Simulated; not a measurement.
AlBSi2H8S: results and run times by method

AlBSi2H8S has 13 atoms, and is taken here as neutral and with spin multiplicity 1. A run at the CCSD(T)/def2-TZVPP level (311 basis functions) took 12 min, on 4 threads of an Arm Neoverse V2.

Neighbour distances include: Al–S 2.19 Å, Al–Si 2.45 to 2.76 Å, B–Si 1.86 Å, Al–B 2.19 Å. Single points, run with an electronic-structure code. Each one ran with 4 threads of an Arm Neoverse V2.

Method        Basis                       Energy (hartree)  Correlation energy (hartree)  HOMO–LUMO gap (eV)  Dipole (D)  Wall time  Notes
LDA           def2-TZVPP (311 functions)  −1244.23144       –                             2.81                –           1.8 s
revPBE-D4     def2-TZVPP (311 functions)  −1249.10195       –                             2.93                –           2.9 s
B97M-V        def2-TZVPP (311 functions)  −1249.02969       –                             3.23                –           12 s
r²SCAN-D4     def2-TZVPP (311 functions)  −1249.19813       –                             3.21                1.69        6.5 s      also forces
CAM-B3LYP-D4  def2-TZVPP (311 functions)  −1249.32693       –                             6.70                –           6.0 s
HSE06-D4      def2-TZVPP (311 functions)  −1248.76472       –                             3.78                –           4.9 s
PBE0-D4       def2-TZVPP (311 functions)  −1248.79459       –                             4.53                –           4.6 s
B2PLYP        def2-TZVPP (311 functions)  −1248.79434       –                             –                   –           7.5 s      21 frozen orbitals
MP2           def2-QZVPP (577 functions)  −1247.40985       −0.67579                      –                   –           31 s       21 frozen orbitals
RPA@PBE       def2-TZVPP (311 functions)  −1247.81875       −1.19289                      –                   –           7.0 s      21 frozen orbitals
CCSD(T)       def2-TZVPP (311 functions)  −1247.43906       −0.74174                      –                   –           12 min     21 frozen orbitals

With matching settings and hardware, B2PLYP/def2-TZVPP took about 4.2 times as long as LDA/def2-TZVPP, RPA@PBE/def2-TZVPP about 3.9 times and CCSD(T)/def2-TZVPP about 400 times. No ratio to LDA/def2-TZVPP is drawn for r²SCAN-D4/def2-TZVPP or MP2/def2-QZVPP, since the runs differ in settings.

Each time is the wall time of a single run on a host shared with other jobs, which makes it rough. The times of the program are those of a development build of December 2026. Unless noted, its times include a search for a lower state from other starts. Results belong to these settings; their convergence is not shown here.
